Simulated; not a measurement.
# What revPBE and r²SCANh cost for C2H2ClNZn

C2H2ClNZn has 7 atoms, and is taken here with a charge of +1 and with spin multiplicity 2. A run at the r²SCANh-D4/STO-3G level (44 basis functions) finished in 40 s, on 4 threads of an Arm Neoverse V2. Every run below took under a minute.

Neighbour distances include: Zn–Cl 2.11 Å, Zn–N 1.86 Å, C–N 1.50 Å, C–C 1.27 Å. Single points with forces, computed with an electronic-structure code. Settings: unrestricted. Each run used 4 threads of an Arm Neoverse V2.
- revPBE (def2-TZVP, 190 functions; density fitting): 3.6 s; energy −2371.23540 hartree
- r²SCANh-D4 (STO-3G, 44 functions): 40 s; energy −2344.11874 hartree

No ratio is drawn from the two times, since the runs differ in settings. ⟨S²⟩ of the unrestricted determinant reaches 0.95, against 0.75 for a pure spin state.

The r²SCANh-D4/STO-3G run was launched with `dft run in.yaml --threads 4 --pin off --events-out ev --progress --plain --max-ram 10444MiB`.

Each time is the wall time of a single run on a shared host, where other jobs can slow it. The times of the program are those of a development build of December 2026. Unless noted, its times include a search for a lower state from other starts. The results hold for the settings shown, and need not be converged.
